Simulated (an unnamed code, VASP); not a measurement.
# How long does r²SCAN take for NaAsF6?

The system is a crystal of composition NaAsF6. A relaxation of cell and atoms at the r²SCAN+rVV10 level (8 atoms, 6×6×4 k mesh) needed 72 min in VASP, with 1 MPI rank on an Intel Xeon.

Starting cell: 8 atoms, space group P4/mmm, edges of 3.564, 3.564 and 7.170 Å, angles of 90°, 11.38 Å³ per atom. Relaxation of cell and atoms, computed with VASP 6.6.1. Settings: plane waves to 660 eV with PAW (As, F, Na_pv); a 6×6×4 k mesh; no spin polarisation. r²SCAN+rVV10 took 72 min with 1 MPI rank on an Intel Xeon. Result: relaxed volume 10.55 Å³/atom, no gap.

The time of r²SCAN+rVV10 includes a first relaxation with PBE, which took 6.3 min.

Starting cell: 8 atoms, space group P4/mmm, edges of 3.773, 3.773 and 7.440 Å, angles of 90°, 13.24 Å³ per atom. Relaxation of cell and atoms, run with the unnamed code. Settings: plane waves to 420 eV with PAW; a 6×6×4 k mesh; no spin polarisation; PBEsol. Result: relaxed volume 11.38 Å³/atom, no gap.

Each step of the r²SCAN+rVV10 run was launched with `mpirun -np 1 vasp_std > vasp.out`.

Each time is the wall time of a single run on a shared host, where other jobs can slow it. The results hold for the settings shown, and need not be converged.
